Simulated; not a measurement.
# C4H5FOS at 3 levels of theory: results, times and hardware

C4H5FOS (SMILES O=C1CCSC1F) has 12 atoms, and is taken here as neutral and with spin multiplicity 1. A run at the CCSD(T)/def2-SVP level (127 basis functions) finished in 24 s, on 2 threads of an Intel Xeon at 2.7 GHz. Every run below took under a minute.

Neighbour distances include: C–S 1.79 to 1.84 Å, C–F 1.38 Å, C–O 1.20 Å, C–C 1.52 to 1.54 Å. Single points, computed with an electronic-structure code. Each run used 2 threads of an Intel Xeon at 2.7 GHz.
- MP2 (def2-TZVPP, 298 functions; 11 frozen orbitals): 13 s; energy −727.64427 hartree, correlation energy −1.29867 hartree
- CCSD(T) (def2-SVP, 127 functions; 11 frozen orbitals): 24 s; energy −726.92504 hartree, correlation energy −1.11089 hartree

No cost ratio is given, since the runs differ in settings.

Another geometry was used too. Neighbour distances include: C–S 1.80 to 1.85 Å, C–F 1.38 Å, C–O 1.19 Å, C–C 1.51 to 1.53 Å. Single point, computed with an electronic-structure code. Settings: def2-SVP (127 functions); no search from other starts. r²SCAN-D4 took 2.3 s on 2 threads of an Intel Xeon at 2.7 GHz. Result: energy −728.10907 hartree.

The CCSD(T)/def2-SVP run was launched with `dft run input.yaml --threads 2 --pin off --max-ram 4350MiB --events-out events.jsonl --progress --plain --runs-dir runs`.

Each time is the wall time of a single run on a host shared with other jobs, which makes it rough. The times of the program are those of a development build of December 2026. Unless noted, its times include a search for a lower state from other starts. Results belong to these settings; their convergence is not shown here.
